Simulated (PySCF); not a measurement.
# What PBE0 and HSE06 cost for C6H8O2

C6H8O2 (SMILES C=CC(=CC)OC=O) has 16 atoms, and is taken here as neutral and with spin multiplicity 1. An NMR calculation at the HSE06/def2-SVPD level (230 basis functions) needed 49 s in PySCF, on 1 thread of an Intel Xeon 6975P-C (Granite Rapids).

Neighbour distances: C–O 1.19 to 1.41 Å, C–C 1.33 to 1.49 Å, C–H 1.08 to 1.11 Å. NMR calculations with field gradients, run with PySCF 2.14.0 (with in-house routines). Settings: density fitting. Hardware for each run: 1 thread of an Intel Xeon 6975P-C (Granite Rapids).

| Method | Basis | Mean C shielding (ppm) | Mean H shielding (ppm) | HOMO–LUMO gap (eV) | Wall time |
| --- | --- | --- | --- | --- | --- |
| HSE06 | def2-SVPD (230 functions) | 81.6 | 27.26 | 5.06 | 49 s |
| PBE0 | pcSseg-1 (176 functions) | 66.5 | 27.10 | 5.86 | 19 s |

No ratio is drawn from the two times, since the runs differ in settings.

Times are wall-clock times, each measured once on a shared host, where other jobs can slow it. Results belong to these settings; their convergence is not shown here.
